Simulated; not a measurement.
How long does HSE06 take for Li64SiO31?

The system is a supercell of composition Li64SiO31 with a charge of −1 per cell. A run at the HSE06 level (96 atoms, 1×1×1 shifted k mesh) took 22 s, on one NVIDIA GB200 GPU and 8 threads of an Arm Neoverse V2.

Cell: 96 atoms, edges of 9.160 Å, angles of 90°, 8.01 Å³ per atom. Single point with forces, populations and analysis of states, run with an electronic-structure code. Settings: plane waves to 420 eV with PAW; a 1×1×1 shifted k mesh; spin-polarised; symmetry off. HSE06 took 22 s on one NVIDIA GB200 GPU and 8 threads of an Arm Neoverse V2. Result: gap 1.49 eV, largest force 0.071 eV/Å, net moment 1.00 μB.

Starting cell: 96 atoms, edges of 9.160 Å, angles of 90°, 8.01 Å³ per atom. Its atoms' positions may differ from those above. Relaxation of the atoms, run with an electronic-structure code. Further output: populations. Settings: plane waves to 420 eV with PAW; a 1×1×1 shifted k mesh; spin-polarised; symmetry off. PBEsol took 6.7 s on one NVIDIA GB200 GPU and 8 threads of an Arm Neoverse V2. Result: gap 0.35 eV, net moment 1.00 μB.

The HSE06 run was launched with:
    dft run in.yaml --threads 8 --pin off --max-ram 118750MiB --runs-dir r --events-out ev --progress --plain --backend cuda --devices 0, --max-vram 170GiB

Times are wall-clock times, each measured once on a host shared with other jobs, which makes it rough. Other jobs may have used the GPU too. The program was a development build of December 2026, and later builds may differ in speed. With spin, its times can include a search for a lower state. Gaps lie between the cell's highest filled and lowest empty level on the k mesh. Results belong to these settings; their convergence is not shown here.
